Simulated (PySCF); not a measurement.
# What CAM-B3LYP and PBE0 cost for C4H8GeO

C4H8GeO (SMILES C=C1CC1[O][GeH3]) has 14 atoms, and is taken here as neutral and with spin multiplicity 1. A TDDFT calculation at the PBE0/def2-SVPD level (205 basis functions) took 29 s in PySCF, on 1 thread of an AMD EPYC 7B13 (Zen 3). Every run below took under a minute.

Neighbour distances include: Ge–O 1.79 Å, C–O 1.38 Å, C–C 1.32 to 1.52 Å, Ge–H 1.53 to 1.54 Å. TDDFT calculation with polarisability, computed with PySCF 2.14.0 (with in-house routines). Settings: def2-SVPD (205 functions); density fitting; continuum solvent, benzene. CAM-B3LYP (6 singlets) took 36 s on 1 thread of an Arm Neoverse V2. Result: lowest singlet excitation 5.92 eV, HOMO–LUMO gap 9.49 eV.

Another geometry was used too. Neighbour distances include: Ge–O 1.75 Å, C–O 1.39 Å, C–C 1.31 to 1.52 Å, Ge–H 1.49 to 1.50 Å. TDDFT calculation with polarisability, computed with PySCF 2.14.0 (with in-house routines). Settings: def2-SVPD (205 functions); density fitting. PBE0 (6 singlets and 2 triplets) took 29 s on 1 thread of an AMD EPYC 7B13 (Zen 3). Result: lowest singlet excitation 5.34 eV, HOMO–LUMO gap 6.79 eV.

Each time is the wall time of a single run on a shared host, where other jobs can slow it. Results belong to these settings; their convergence is not shown here.
